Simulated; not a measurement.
# CH4MgSi at 6 levels of theory: results, times and hardware

CH4MgSi has 7 atoms, and is taken here as neutral and with spin multiplicity 1. A run at the CCSD(T)/def2-TZVPP level (161 basis functions) needed 9.0 s, on 2 threads of an Intel Xeon 6975P-C (Granite Rapids). Every run below took under ten seconds.

Neighbour distances include: Mg–Si 2.55 Å, Si–C 1.72 Å, Si–H 1.50 Å, Mg–H 1.70 Å. Single points, run with an electronic-structure code. Settings: def2-TZVPP (161 functions). Each one ran with 2 threads of an Intel Xeon 6975P-C (Granite Rapids).

| Method | Energy (hartree) | Correlation energy (hartree) | HOMO–LUMO gap (eV) | Wall time | Notes |
| --- | --- | --- | --- | --- | --- |
| PBE-D4 | −529.70847 | – | – | 0.90 s |  |
| r²SCAN-D4 | −529.95547 | – | – | 1.6 s |  |
| B3LYP-D4 | −530.09305 | – | – | 1.1 s |  |
| PBE0-D4 | −529.75824 | – | 4.54 | 1.1 s |  |
| ωB97M-V | −529.97158 | – | – | 3.2 s |  |
| CCSD(T) | −529.23930 | −0.55123 | – | 9.0 s | 7 frozen orbitals |

With matching settings and hardware, ωB97M-V took about 2.1 times as long as r²SCAN-D4, and CCSD(T) about 5.8 times.

The CCSD(T) run was launched with `dft run in.yaml --threads 2 --pin off --events-out ev --progress --plain --max-ram 4352MiB`.

Times are wall-clock times, each measured once on a host shared with other jobs, which makes it rough. The times of the program are those of a development build of December 2026. Unless noted, its times include a search for a lower state from other starts. Results belong to these settings; their convergence is not shown here.
